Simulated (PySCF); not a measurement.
# BH3O3 at 2 levels of theory: results, times and hardware

The system is BH3O3 in a periodic box. A run at the G₀W₀@PBE0 level (7 atoms, 1×1×1 k mesh) needed 20 s in PySCF, on 2 threads of an Intel Xeon at 2.7 GHz, building on an earlier run. Every run below took under a minute.

Cell: 7 atoms, edges of 12.000, 12.000 and 13.000 Å, angles of 90°. Single points, computed with PySCF 2.14.0. Settings: Gaussian basis def2-svp (all-electron); a 1×1×1 k mesh; no spin polarisation; integrals read from an earlier run. Each run used 2 threads of an Intel Xeon at 2.7 GHz.

| Method | Gap (eV) | Correlation energy (eV/atom) | Wall time | Notes |
| --- | --- | --- | --- | --- |
| RPA@PBE | – | −3.680 | 25 s | 4 frozen bands; time includes a second solve with a finite-size correction |
| G₀W₀@PBE0 | 14.20 | – | 20 s | 4 frozen bands |

No ratio is drawn from the two times, because of a start from an earlier run. The 14.20 eV of G₀W₀@PBE0 is a quasiparticle gap; its starting point has 9.79 eV.

The G₀W₀@PBE0 run was launched with `OMP_NUM_THREADS=2 python -u run.py > log`.

Times are wall-clock times, each measured once on a shared host, where other jobs can slow it. Gaps lie between the cell's highest filled and lowest empty level on the k mesh. Results belong to these settings; their convergence is not shown here.
